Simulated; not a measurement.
# C6H15BO at 12 levels of theory: results, times and hardware

C6H15BO has 23 atoms, and is taken here as neutral and with spin multiplicity 1. A run at the CCSD(T)/def2-TZVPP level (458 basis functions) finished in 35 s, on one NVIDIA H100 GPU and 4 threads of an AMD EPYC 7R13 (Zen 3).

Neighbour distances include: C–O 1.43 Å, B–O 1.36 Å, C–C 1.52 Å, B–C 1.58 Å. The geometry need not be a minimum. Single points, run with an electronic-structure code.

| Method | Basis | Energy (hartree) | Correlation energy (hartree) | HOMO–LUMO gap (eV) | Wall time | Hardware | Notes |
| --- | --- | --- | --- | --- | --- | --- | --- |
| LDA | def2-TZVPP (458 functions) | −334.85719 | – | – | 6.5 s | 1 × NVIDIA H100 + 4 threads, AMD EPYC 7R13 (Zen 3) |  |
| PBE-D4 | def2-TZVPP (458 functions) | −337.49052 | – | – | 4.6 s | 1 × NVIDIA H100 + 4 threads, AMD EPYC 7R13 (Zen 3) |  |
| B97M-V | def2-TZVPP (458 functions) | −337.94699 | – | – | 5.0 s | 1 × NVIDIA H100 + 4 threads, AMD EPYC 7R13 (Zen 3) |  |
| r²SCAN-D4 | def2-TZVPP (458 functions) | −337.74388 | – | – | 5.5 s | 1 × NVIDIA H100 + 4 threads, AMD EPYC 7R13 (Zen 3) |  |
| HF | STO-3G (55 functions) | −331.49342 | – | – | 0.40 s | 4 threads, AMD EPYC 7R13 (Zen 3) |  |
| B3LYP-D4 | def2-TZVPP (458 functions) | −337.99240 | – | – | 12 s | 1 × NVIDIA H100 + 4 threads, AMD EPYC 7R13 (Zen 3) |  |
| PBE0-D4 | def2-TZVPP (458 functions) | −337.54468 | – | 8.54 | 5.5 s | 1 × NVIDIA H100 + 4 threads, AMD EPYC 7R13 (Zen 3) |  |
| ωB97M-V | def2-TZVPP (458 functions) | −337.76743 | – | – | 12 s | 1 × NVIDIA H100 + 4 threads, AMD EPYC 7R13 (Zen 3) |  |
| B2PLYP | def2-TZVPP (458 functions) | −337.63503 | – | – | 8.0 s | 1 × NVIDIA H100 + 4 threads, AMD EPYC 7R13 (Zen 3) | 8 frozen orbitals |
| MP2 | def2-QZVPP (906 functions) | −337.19225 | −1.48945 | – | 13 s | 1 × NVIDIA H100 + 4 threads, AMD EPYC 7R13 (Zen 3) | 8 frozen orbitals |
| RPA@PBE | def2-TZVPP (458 functions) | −337.94196 | −2.33398 | – | 7.0 s | 1 × NVIDIA H100 + 4 threads, AMD EPYC 7R13 (Zen 3) | 8 frozen orbitals |
| CCSD(T) | def2-TZVPP (458 functions) | −337.22136 | −1.53442 | – | 35 s | 1 × NVIDIA H100 + 4 threads, AMD EPYC 7R13 (Zen 3) | 8 frozen orbitals |

No ratio to PBE-D4/def2-TZVPP is drawn for the higher levels, because of different settings or a GPU on a shared host.

The CCSD(T)/def2-TZVPP run was launched with `dft run in.yaml --threads 4 --pin off --events-out ev --progress --plain --max-ram 66560MiB --backend cuda --devices 0, --max-vram 37GiB`.

Times are wall-clock times, each measured once on a shared host, where other jobs can slow it. Other jobs may have used the GPU too. The times of the program are those of a development build of December 2026. Unless noted, its times include a search for a lower state from other starts. The results hold for the settings shown, and need not be converged.
